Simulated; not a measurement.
# Timings for CH6AlSi: PBE and PBE0

CH6AlSi (SMILES [CH2-][SiH2][AlH2]) has 9 atoms, and is taken here with a charge of −1 and with spin multiplicity 1. A geometry optimisation at the PBE0-D4/def2-TZVPD level (177 basis functions) finished in 82 s, on 2 threads of an Arm Neoverse V2.

Neighbour distances at the start include: Al–Si 2.39 Å, Si–C 1.82 Å, Si–H 1.52 to 1.58 Å, Al–H 1.62 to 1.63 Å. Geometry optimisation, run with an electronic-structure code. Settings: def2-TZVPD (177 functions). PBE0-D4 took 82 s on 2 threads of an Arm Neoverse V2. Result: energy −573.39002 hartree.

Neighbour distances at the start include: Al–Si 2.33 Å, Si–C 1.93 Å, Si–H 1.42 to 1.51 Å, Al–H 1.62 to 1.63 Å. Geometry optimisation, computed with an electronic-structure code. Settings: def2-SVPD (116 functions). PBE-D4 took 43 s on 2 threads of an Arm Neoverse V1. Result: energy −573.09050 hartree.

The PBE0-D4/def2-TZVPD run was launched with `dft run in.yaml --threads 2 --pin off --events-out ev --progress --plain --max-ram 4352MiB`.

Times are wall-clock times, each measured once on a shared host, where other jobs can slow it. The times of the program are those of a development build of December 2026. Unless noted, its times include a search for a lower state from other starts. The results hold for the settings shown, and need not be converged.
